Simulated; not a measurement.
# What HF and r²SCAN cost for C2H6FO2

C2H6FO2 (SMILES CC(O)([OH2+])F) has 11 atoms, and is taken here with a charge of +1 and with spin multiplicity 1. A run at the r²SCAN-D4/def2-SVP level (100 basis functions) took 1.5 s, on 2 threads of an Arm Neoverse V2. Every run below took under ten seconds.

Neighbour distances include: C–F 1.32 Å, C–O 1.30 to 1.75 Å, C–C 1.49 Å, O–H 0.97 to 0.98 Å. Single points, run with an electronic-structure code. Each run used 2 threads of an Arm Neoverse V2.

| Method | Basis | Energy (hartree) | Wall time | Notes |
| --- | --- | --- | --- | --- |
| r²SCAN-D4 | def2-SVP (100 functions) | −329.41845 | 1.5 s | no search from other starts |
| HF | STO-3G (31 functions) | −323.81749 | 0.12 s |  |

No cost ratio is given, since the runs differ in settings.

The r²SCAN-D4/def2-SVP run was launched with `dft run input.yaml --threads 2 --pin off --max-ram 4350MiB --events-out events.jsonl --progress --plain --runs-dir runs`.

Each time is the wall time of a single run on a host shared with other jobs, which makes it rough. The times of the program are those of a development build of December 2026. Unless noted, its times include a search for a lower state from other starts. Results belong to these settings; their convergence is not shown here.
